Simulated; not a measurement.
# MnSi32C32: results and run times by method

The system is a supercell of composition MnSi32C32. A run at the HSE06 level (65 atoms, 1×1×1 shifted k mesh) finished in 6.6 min, on 7 threads of an Arm Neoverse V2. Every run below took under ten minutes.

Cell: 65 atoms, edges of 8.714 Å, angles of 90°, 10.18 Å³ per atom. Single points with forces, populations and analysis of states, run with an electronic-structure code. Settings: a 1×1×1 shifted k mesh; spin-polarised; symmetry off.

| Method | Basis | Gap (eV) | Largest force (eV/Å) | Net moment (μB) | Wall time | Hardware |
| --- | --- | --- | --- | --- | --- | --- |
| r²SCAN | PAW, 500 eV | 0.62 | 0.419 | 3.00 | 64 s | 7 threads, Arm Neoverse V2 |
| HSE06 | PAW, 420 eV | – | 0.376 | – | 6.6 min | 7 threads, Arm Neoverse V2 |
| HSE06 | PAW, 420 eV | – | 0.377 | – | 17 s | 1 × NVIDIA GB200 + 8 threads, Arm Neoverse V2 |

No ratio to r²SCAN is drawn for HSE06 (CPU) or HSE06 (GPU), since the runs differ in hardware or settings. At one k point in this cell, the results of HSE06 (CPU) and HSE06 (GPU) may be off.

The HSE06 (CPU) run was launched with `dft run in.yaml --threads 7 --pin off --max-ram 26600MiB --runs-dir r --events-out ev --progress --plain`.

Times are wall-clock times, each measured once on a host shared with other jobs, which makes it rough. Other jobs may have used the GPU too. The program was a development build of December 2026, and later builds may differ in speed. With spin, its times can include a search for a lower state. Gaps lie between the cell's highest filled and lowest empty level on the k mesh. The 1×1×1 mesh is coarse, and a denser one would cost more. Results belong to these settings; their convergence is not shown here.
